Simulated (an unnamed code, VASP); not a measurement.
# La14SnO24: results and run times by method

The system is a supercell of composition La14SnO24 with a charge of −2 per cell. A run at the HSE06 level (39 atoms, 1×1×1 shifted k mesh) took 97 s in the unnamed code, on 8 threads of an Arm Neoverse V2.

Cell: 39 atoms, edges of 7.881, 7.881 and 12.376 Å, angles of 90°, 90° and 120°, 17.07 Å³ per atom. Single points with forces, run with the unnamed code. Settings: no spin polarisation. Each one ran with 8 threads of an Arm Neoverse V2.

| Method | Basis | k mesh | Gap (eV) | Largest force (eV/Å) | Wall time |
| --- | --- | --- | --- | --- | --- |
| LDA | PAW (an earlier set), 420 eV | 1×1×1 shifted | 2.96 | 0.373 | 6.7 s |
| PBE | PAW (an earlier set), 420 eV | 2×2×2 shifted | 2.96 | 0.171 | 21 s |
| r²SCAN | PAW (an earlier set), 500 eV | 1×1×1 shifted | 3.55 | 0.371 | 10 s |
| HSE06 | PAW (an earlier set), 420 eV | 1×1×1 shifted | 4.59 | 0.536 | 97 s |

On like hardware and at like settings, HSE06 took about 14 times as long as LDA. No ratio to LDA is drawn for r²SCAN, since the runs differ in settings. The gap is 1.63 eV wider with HSE06 than with LDA.

Cell: 39 atoms, edges of 7.881, 7.881 and 12.376 Å, angles of 90°, 90° and 120°, 17.07 Å³ per atom. Its atoms' positions may differ from those above. Single points with forces and stress, computed with VASP 6.6.1. Settings: plane waves to 520 eV with PAW (La, O, Sn_d); a 1×1×1 k mesh; no spin polarisation.

| Method | Largest force (eV/Å) | Notes |
| --- | --- | --- |
| PBE | 0.057 |  |
| PBE0 | 0.346 | PRECFOCK = Fast |

The HSE06 run was launched with `dft run input.yaml --threads 8 --pin off --max-ram 19783MiB --backend cpu --events-out ev --progress --plain --runs-dir out`.

Times are wall-clock times, each measured once on a host shared with other jobs, which makes it rough. The times of the unnamed code are those of a development build of December 2026. Gaps lie between the cell's highest filled and lowest empty level on the k mesh. The 1×1×1 mesh is coarse, and a denser one would cost more. The results hold for the settings shown, and need not be converged.
